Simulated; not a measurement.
# WN2H4S2: results and run times by method

WN2H4S2 has 9 atoms, and is taken here as neutral and with spin multiplicity 3, which need not be its ground state. A run at the CCSD(T)/def2-SVP level (116 basis functions) took 89 s, on 2 threads of an Arm Neoverse V2. Every run below took under five minutes.

Neighbour distances include: W–S 2.34 Å, W–N 2.28 to 2.62 Å, N–S 1.76 Å, N–N 1.44 Å. Single points, computed with an electronic-structure code. Settings: unrestricted; core potential. Each one ran with 2 threads of an Arm Neoverse V2.
- MP2 (def2-TZVPP, 258 functions; 12 frozen orbitals): 31 s; energy −973.87308 hartree, correlation energy −1.21926 hartree
- CCSD(T) (def2-SVP, 116 functions; 12 frozen orbitals): 89 s; energy −973.18989 hartree, correlation energy −0.97619 hartree

No ratio is drawn from the two times, since the runs differ in settings.

The CCSD(T)/def2-SVP run was launched with `dft run input.yaml --threads 2 --pin off --max-ram 5220MiB --events-out events.jsonl --progress --plain --runs-dir runs`.

Each time is the wall time of a single run on a host shared with other jobs, which makes it rough. The times of the program are those of a development build of December 2026. Unless noted, its times include a search for a lower state from other starts. The results hold for the settings shown, and need not be converged.
